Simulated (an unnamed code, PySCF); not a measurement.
# C4H9BO2S: results and run times by method

C4H9BO2S (SMILES CCB1OCOCS1) has 17 atoms, and is taken here as neutral and with spin multiplicity 1.

Neighbour distances include: C–S 1.84 Å, B–S 1.82 Å, C–O 1.39 to 1.40 Å, B–O 1.34 Å. Single points, computed with the unnamed code. Hardware for each run: 4 threads of an Arm Neoverse V1.
- r²SCAN-D4 (def2-SVP, 161 functions; no search from other starts): 2.6 s; energy −730.82105 hartree
- HF (STO-3G, 53 functions): 0.24 s; energy −720.22842 hartree

No ratio is drawn from the two times, since the runs differ in settings.

Neighbour distances include: C–S 1.84 Å, B–S 1.82 Å, C–O 1.39 to 1.40 Å, B–O 1.34 Å. NMR calculation with field gradients, run with PySCF 2.14.0 (with in-house routines). Settings: pcSseg-1 (188 functions); density fitting; PBE0. Result: mean C shielding 137.9 ppm, mean H shielding 28.82 ppm, HOMO–LUMO gap 7.51 eV.

The r²SCAN-D4/def2-SVP run was launched with `dft run input.yaml --threads 4 --pin off --max-ram 7830MiB --events-out events.jsonl --progress --plain --runs-dir runs`.

Times are wall-clock times, each measured once on a shared host, where other jobs can slow it. The unnamed code was a development build of December 2026, and later builds may differ in speed. Unless noted, its times include a search for a lower state from other starts. Results belong to these settings; their convergence is not shown here.
